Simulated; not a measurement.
# How long does r²SCAN take for BSnSiH2O?

BSnSiH2O (SMILES B[O][Sn]#[Si]) has 6 atoms, and is taken here as neutral and with spin multiplicity 2. A run at the r²SCAN-D4/def2-SVP level (82 basis functions) finished in 7.8 s, on 1 thread of an Arm Neoverse V2. Every run below took under a minute.

Neighbour distances: Sn–Si 2.55 Å, Sn–O 2.05 Å, B–O 1.30 Å, B–H 1.19 Å. Single points, run with an electronic-structure code. Settings: unrestricted. Each run used 1 thread of an Arm Neoverse V2.

| Method | Basis | Energy (hartree) | Wall time | Notes |
| --- | --- | --- | --- | --- |
| r²SCAN-D4 | def2-SVP (82 functions) | −604.85232 | 7.8 s | no search from other starts; core potential |
| HF | STO-3G (48 functions) | −6348.21720 | 11 s |  |

No cost ratio is given, since the runs differ in settings. ⟨S²⟩ of the unrestricted determinant reaches 1.24, against 0.75 for a pure spin state.

The r²SCAN-D4/def2-SVP run was launched with `dft run input.yaml --threads 1 --pin off --max-ram 2610MiB --events-out events.jsonl --progress --plain --runs-dir runs`.

Each time is the wall time of a single run on a shared host, where other jobs can slow it. The program was a development build of December 2026, and later builds may differ in speed. Unless noted, its times include a search for a lower state from other starts. Results belong to these settings; their convergence is not shown here.
